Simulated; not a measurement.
# The cost of calculations on InN2H

InN2H (SMILES N=[N][In]) has 4 atoms, and is taken here as neutral and with spin multiplicity 3, which need not be its ground state. A run at the r²SCAN-D4/def2-SVP level (59 basis functions) finished in 5.7 s, on 1 thread of an AMD EPYC (Zen 3). Every run below took under ten seconds.

Neighbour distances: In–N 2.08 Å, N–N 1.25 Å, N–H 1.01 Å. Single points, computed with an electronic-structure code. Settings: unrestricted. Each one ran with 1 thread of an AMD EPYC (Zen 3).
- r²SCAN-D4 (def2-SVP, 59 functions; no search from other starts; core potential): 5.7 s; energy −300.09379 hartree
- HF (STO-3G, 38 functions): 9.1 s; energy −5790.83580 hartree

No ratio is drawn from the two times, since the runs differ in settings. A busy host probably lengthened the run of HF/STO-3G.

The r²SCAN-D4/def2-SVP run was launched with `dft run input.yaml --threads 1 --pin off --max-ram 2610MiB --events-out events.jsonl --progress --plain --runs-dir runs`.

Times are wall-clock times, each measured once on a host shared with other jobs, which makes it rough. The program was a development build of December 2026, and later builds may differ in speed. Unless noted, its times include a search for a lower state from other starts. Results belong to these settings; their convergence is not shown here.
